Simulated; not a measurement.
# BOCl2: results and run times by method

BOCl2 (SMILES [O]B(Cl)Cl) has 4 atoms, and is taken here as neutral and with spin multiplicity 4, which need not be its ground state. A run at the CCSDT(Q)/STO-3G level (28 basis functions) needed 3.9 s, on 1 thread of an Arm Neoverse N1. Every run below took under ten seconds.

Neighbour distances: B–Cl 1.74 Å, B–O 1.33 Å. Single points, run with an electronic-structure code. Settings: STO-3G (28 functions); unrestricted. Each one ran with 1 thread of an Arm Neoverse N1.
- MP2 (12 frozen orbitals): 0.32 s; energy −1007.29322 hartree, correlation energy −0.04456 hartree
- CCSD (12 frozen orbitals): 0.52 s; energy −1007.31253 hartree, correlation energy −0.06387 hartree
- CCSD(T) (12 frozen orbitals): 0.54 s; energy −1007.31460 hartree, correlation energy −0.06594 hartree
- CCSDT (12 frozen orbitals): 2.4 s; energy −1007.31546 hartree, correlation energy −0.06679 hartree
- CCSDT(Q) (12 frozen orbitals): 3.9 s; energy −1007.31548 hartree, correlation energy −0.06681 hartree

No ratio to MP2 is drawn for the higher levels, because of searches for a lower state. CCSDT(Q) lies 0.88 millihartree below CCSD(T).

The CCSDT(Q) run was launched with `dft run job.yaml --threads 1 --pin off --max-ram 2610MiB --events-out events.jsonl --progress --plain --runs-dir runs`.

Times are wall-clock times, each measured once on a shared host, where other jobs can slow it. The program was a development build of December 2026, and later builds may differ in speed. Unless noted, its times include a search for a lower state from other starts. Results belong to these settings; their convergence is not shown here.
